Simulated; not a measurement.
# Timings for Sn3Si3N8: PBE, HSE06 and more

The system is a crystal of composition Sn3Si3N8. A run at the HSE06 level (14 atoms, 3×3×6 k mesh) finished in 58 s, on one NVIDIA H100 GPU and 2 threads of an AMD EPYC 7R13 (Zen 3). Every run below took under five minutes.

Cell: 14 atoms, space group P-6, edges of 8.215, 8.215 and 3.145 Å, angles of 90°, 90° and 120°, 13.13 Å³ per atom. Single points with forces, stress and bands on a path, computed with an electronic-structure code. Settings: no spin polarisation. Hardware for each run: one NVIDIA H100 GPU and 2 threads of an AMD EPYC 7R13 (Zen 3).
- PBE (plane waves to 420 eV with PAW; 6×6×8 mesh; also fields on a grid): 6.9 s; gap 1.48 eV, pressure 4.8 GPa, largest force 0.119 eV/Å
- r²SCAN (plane waves to 500 eV with PAW; 6×6×8 mesh; also fields on a grid): 4.0 s; gap 1.89 eV, pressure 0.0 GPa, largest force 0.004 eV/Å
- HSE06 (plane waves to 420 eV with PAW; 3×3×6 mesh): 58 s; gap 2.80 eV, pressure −1.3 GPa, largest force 0.222 eV/Å
- PBE0 (plane waves to 420 eV with PAW; 3×3×6 mesh): 64 s; gap 3.51 eV, pressure −1.5 GPa, largest force 0.225 eV/Å

No ratio to PBE is drawn for r²SCAN, HSE06 or PBE0, since the runs differ in settings.

Starting cell: 14 atoms, space group P-6, edges of 8.280, 8.280 and 3.171 Å, angles of 90°, 90° and 120°, 13.45 Å³ per atom. Relaxation of cell and atoms, run with an electronic-structure code. Settings: plane waves to 500 eV with PAW; a 6×6×8 k mesh; no spin polarisation. r²SCAN took 8.0 s on one NVIDIA H100 GPU and 2 threads of an AMD EPYC 7R13 (Zen 3). Result: relaxed volume 13.13 Å³/atom, gap 1.89 eV.

Times are wall-clock times, each measured once on a shared host, where other jobs can slow it. Other jobs may have used the GPU too. The program was a development build of December 2026, and later builds may differ in speed. Gaps are read on the k mesh, which can miss the band edges. Results belong to these settings; their convergence is not shown here.
